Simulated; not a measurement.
# How long does CCSD(T) take for VF3?

VF3 has 4 atoms, and is taken here with a charge of +1 and with spin multiplicity 2. A run at the CCSD(T)/def2-TZVPP level (157 basis functions) needed 57 s, on 4 threads of an Intel Xeon Platinum 8488C (Sapphire Rapids), building on an earlier run. Every run below took under a minute.

Neighbour distances: V–F 1.74 to 1.75 Å. Single points, run with an electronic-structure code. Settings: unrestricted; no search from other starts; started from an earlier run. Each one ran with 4 threads of an Intel Xeon Platinum 8488C (Sapphire Rapids).

| Method | Basis | Energy (hartree) | Correlation energy (hartree) | Wall time | Notes |
| --- | --- | --- | --- | --- | --- |
| PBE-D4 | def2-TZVP (138 functions) | −1242.98301 | – | 0.85 s |  |
| r²SCAN-D4 | def2-TZVP (138 functions) | −1243.31933 | – | 3.1 s |  |
| PBE0-D4 | def2-TZVP (138 functions) | −1242.94160 | – | 2.3 s |  |
| CCSD(T) | def2-TZVPP (157 functions) | −1242.34299 | −1.27452 | 57 s | 8 frozen orbitals |

No ratio to PBE-D4/def2-TZVP is drawn for r²SCAN-D4/def2-TZVP, PBE0-D4/def2-TZVP or CCSD(T)/def2-TZVPP, because of different settings or a start from an earlier run.

The CCSD(T)/def2-TZVPP run was launched with `dft run in.yaml --threads 4 --pin off --events-out ev --progress --plain --max-ram 3916MiB`.

Times are wall-clock times, each measured once on a host shared with other jobs, which makes it rough. The times of the program are those of a development build of December 2026. Results belong to these settings; their convergence is not shown here.
